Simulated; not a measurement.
TaH2Cl5 at 2 levels of theory: results, times and hardware

TaH2Cl5 has 8 atoms, and is taken here as neutral and with spin multiplicity 1. A geometry optimisation at the PBE0/def2-SVP level (132 basis functions) needed 49 s, on 4 threads of an Arm Neoverse V1.

Neighbour distances at the start: Ta–Cl 2.25 to 2.43 Å, H–H 0.72 Å. No bond of normal length joins TaCl5 and H2, which come within 2.58 Å. Geometry optimisation, run with an electronic-structure code. Settings: def2-SVP (132 functions); core potential. PBE0 took 49 s on 4 threads of an Arm Neoverse V1. Result: energy −2358.00023 hartree, dipole 0.02 D.

Neighbour distances at the start: Ta–Cl 2.26 to 2.43 Å, H–H 0.71 Å. No bond of normal length joins TaCl5 and H2, which come within 2.58 Å. Geometry optimisation, run with an electronic-structure code. Settings: def2-SVP (132 functions); core potential. HF took 38 s on 2 threads of an Arm Neoverse V1. Result: energy −2354.57599 hartree.

The PBE0 run was launched with:
    dft run input.yaml --threads 4 --pin off --max-ram 5120MiB --backend cpu --events-out ev --progress --plain --runs-dir out

Each time is the wall time of a single run on a host shared with other jobs, which makes it rough. The program was a development build of December 2026, and later builds may differ in speed. Unless noted, its times include a search for a lower state from other starts. The results hold for the settings shown, and need not be converged.
